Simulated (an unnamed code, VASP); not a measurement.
# CaSi2O5 at 3 levels of theory: results, times and hardware

The system is a crystal of composition CaSi2O5. A run at the HSE06 level (16 atoms, 2×2×2 k mesh) needed 71 s in the unnamed code, on 6 threads of an Intel Xeon Platinum 8488C (Sapphire Rapids). Every run below took under ten minutes.

Cell: 16 atoms, space group C2/c, edges of 5.264, 5.264 and 6.560 Å, angles of 103.8°, 103.8° and 105.7°, 10.04 Å³ per atom. Single points with forces, stress, DOS, Bader charges, populations and fields on a grid, run with the unnamed code. Settings: no spin polarisation. Each one ran with 6 threads of an Intel Xeon Platinum 8488C (Sapphire Rapids).
- r²SCAN (plane waves to 500 eV with PAW (an earlier set); 4×4×4 mesh; also bands on a path): 62 s; gap 5.86 eV, pressure 0.0 GPa, largest force 0.021 eV/Å
- HSE06 (plane waves to 420 eV with PAW (an earlier set); 2×2×2 mesh; also bands on a path): 71 s; gap 7.01 eV, pressure −0.4 GPa, largest force 0.069 eV/Å
- PBE0 (plane waves to 420 eV with PAW (an earlier set); 2×2×2 mesh): 47 s; gap 7.77 eV, pressure −0.5 GPa, largest force 0.073 eV/Å

No ratio to r²SCAN is drawn for HSE06 or PBE0, since the runs differ in settings.

The cell is the same as above. Single point with forces, stress and fields on a grid, computed with VASP 6.6.1. Settings: plane waves to 520 eV with PAW (Ca_sv, O, Si); a 2×2×2 k mesh; no spin polarisation; HSE06 (PRECFOCK = Fast) on one NVIDIA H100 GPU and 1 MPI rank on an AMD EPYC 7R13 (Zen 3). Result: gap 7.00 eV, pressure −0.1 GPa, largest force 0.085 eV/Å.

Starting cell: 16 atoms, space group C2/c, edges of 5.259, 5.259 and 6.543 Å, angles of 103.7°, 103.7° and 105.8°, 10.00 Å³ per atom. Relaxation of cell and atoms, run with the unnamed code. Settings: plane waves to 500 eV with PAW (an earlier set); a 2×2×2 k mesh; no spin polarisation. r²SCAN took 18 s on 6 threads of an Intel Xeon Platinum 8488C (Sapphire Rapids). Result: relaxed volume 10.04 Å³/atom, gap 5.88 eV.

The HSE06 (unnamed code) run was launched with `dft run input.yaml --threads 6 --pin off --max-ram 14336MiB --backend cpu --events-out ev --progress --plain --runs-dir out`.

Each time is the wall time of a single run on a shared host, where other jobs can slow it. The times of the unnamed code are those of a development build of December 2026. Gaps are read on the k mesh, which can miss the band edges. The results hold for the settings shown, and need not be converged.
